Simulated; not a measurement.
# AlSiNH4F2 at 2 levels of theory: results, times and hardware

AlSiNH4F2 (SMILES N[SiH2][Al]([F])[F]) has 9 atoms, and is taken here as neutral and with spin multiplicity 1. A run at the r²SCAN-D4/def2-SVP level (98 basis functions) finished in 0.91 s, on 2 threads of an Intel Xeon 6975P-C (Granite Rapids). Every run below took under ten seconds.

Neighbour distances include: Al–Si 2.40 Å, Al–F 1.66 Å, Si–N 1.73 Å, Si–H 1.47 to 1.49 Å. Single points, run with an electronic-structure code. Each run used 2 threads of an Intel Xeon 6975P-C (Granite Rapids).

| Method | Basis | Energy (hartree) | HOMO–LUMO gap (eV) | Wall time | Notes |
| --- | --- | --- | --- | --- | --- |
| r²SCAN-D4 | def2-SVP (98 functions) | −788.39620 | 4.52 | 0.91 s | no search from other starts |
| HF | STO-3G (37 functions) | −776.85810 | – | 0.12 s |  |

No ratio is drawn from the two times, since the runs differ in settings.

The r²SCAN-D4/def2-SVP run was launched with `dft run input.yaml --threads 2 --pin off --max-ram 4350MiB --events-out events.jsonl --progress --plain --runs-dir runs`.

Times are wall-clock times, each measured once on a host shared with other jobs, which makes it rough. The program was a development build of December 2026, and later builds may differ in speed. Unless noted, its times include a search for a lower state from other starts. The results hold for the settings shown, and need not be converged.
